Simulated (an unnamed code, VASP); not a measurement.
# How long does r²SCAN take for CaAs2?

The system is a crystal of composition CaAs2. A relaxation of cell and atoms at the r²SCAN level (3 atoms, 9×9×9 k mesh) finished in 9.0 min in VASP, with 1 MPI rank on an Intel Xeon.

Starting cell: 3 atoms, space group Fm-3m, edges of 4.589 Å, angles of 60°, 22.78 Å³ per atom. Relaxation of cell and atoms, run with the unnamed code. Settings: plane waves to 420 eV with PAW; a 4×4×4 k mesh; no spin polarisation; PBE. Result: relaxed volume 26.48 Å³/atom, no gap.

Starting cell: 3 atoms, space group Fm-3m, edges of 4.417 Å, angles of 60°, 20.31 Å³ per atom. Relaxation of cell and atoms, run with VASP 6.6.1. Settings: plane waves to 550 eV with PAW (As, Ca_sv); a 9×9×9 k mesh; no spin polarisation. r²SCAN took 9.0 min with 1 MPI rank on an Intel Xeon. Result: relaxed volume 25.79 Å³/atom, no gap.

The time of r²SCAN includes a first relaxation with PBE, which took 80 s.

Each step of the r²SCAN run was launched with `mpirun -np 1 vasp_std > vasp.out`.

Each time is the wall time of a single run on a host shared with other jobs, which makes it rough. The unnamed code was a development build of December 2026. Results belong to these settings; their convergence is not shown here.
